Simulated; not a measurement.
What HF and r²SCAN cost for C4H7Li

C4H7Li has 12 atoms, and is taken here as neutral and with spin multiplicity 1. A run at the r²SCAN-D4/def2-SVP level (100 basis functions) finished in 1.9 s, on 2 threads of an Arm Neoverse V2. Every run below took under ten seconds.

Neighbour distances: C–C 1.35 to 1.49 Å, Li–C 1.96 to 2.27 Å, C–H 1.08 to 1.12 Å. Single points, run with an electronic-structure code. Hardware for each run: 2 threads of an Arm Neoverse V2.

Method     Basis                     Energy (hartree)  Wall time  Notes
r²SCAN-D4  def2-SVP (100 functions)  −163.89310        1.9 s      no search from other starts
HF         STO-3G (32 functions)     −160.95568        0.12 s

No ratio is drawn from the two times, since the runs differ in settings.

The r²SCAN-D4/def2-SVP run was launched with:
    dft run input.yaml --threads 2 --pin off --max-ram 4350MiB --events-out events.jsonl --progress --plain --runs-dir runs

Each time is the wall time of a single run on a shared host, where other jobs can slow it. The times of the program are those of a development build of December 2026. Unless noted, its times include a search for a lower state from other starts. Results belong to these settings; their convergence is not shown here.
